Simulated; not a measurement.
How long does CCSD(T) take for B8?

B8 has 8 atoms, and is taken here with a charge of −1 and with spin multiplicity 2. A run at the CCSD(T)/def2-SVPD level (160 basis functions) needed 95 s, on 4 threads of an Arm Neoverse V1, building on an earlier run.

Neighbour distances: B–B 1.58 to 1.90 Å. Single points, run with an electronic-structure code. Settings: unrestricted; no search from other starts. Hardware for each run: 4 threads of an Arm Neoverse V1.

Method     Basis                       Energy (hartree)  Correlation energy (hartree)  Wall time  Notes
PBE-D4     def2-TZVPD (296 functions)  −198.35253        –                             23 s       started from an earlier run; also forces
B97M-V     def2-TZVPD (296 functions)  −198.76923        –                             72 s       started from an earlier run
r²SCAN-D4  def2-TZVPD (296 functions)  −198.52574        –                             60 s       started from an earlier run
HF         STO-3G (40 functions)       −194.41826        –                             0.25 s
HSE06-D4   def2-TZVPD (296 functions)  −198.35891        –                             23 s       started from an earlier run
PBE0-D4    def2-TZVPD (296 functions)  −198.37331        –                             33 s       started from an earlier run
B2PLYP     def2-TZVPD (296 functions)  −198.41833        –                             55 s       8 frozen orbitals; started from an earlier run
MP2        def2-TZVPD (296 functions)  −197.97500        −0.75893                      13 s       8 frozen orbitals; started from an earlier run
CCSD(T)    def2-SVPD (160 functions)   −197.77108        −0.75502                      95 s       8 frozen orbitals; started from an earlier run

No ratio to PBE-D4/def2-TZVPD is drawn for the higher levels, since the runs differ in settings. The highest filled level lies above zero in at least one run, where the extra charge is then held only by the finite basis. ⟨S²⟩ of the unrestricted determinant reaches 2.40, against 0.75 for a pure spin state. The T1 diagnostic reaches 0.066, so coupled cluster is less dependable here than usual.

The CCSD(T)/def2-SVPD run was launched with:
    dft run in.yaml --threads 4 --pin off --events-out ev --progress --plain --max-ram 4787MiB

Each time is the wall time of a single run on a host shared with other jobs, which makes it rough. The program was a development build of December 2026, and later builds may differ in speed. The results hold for the settings shown, and need not be converged.
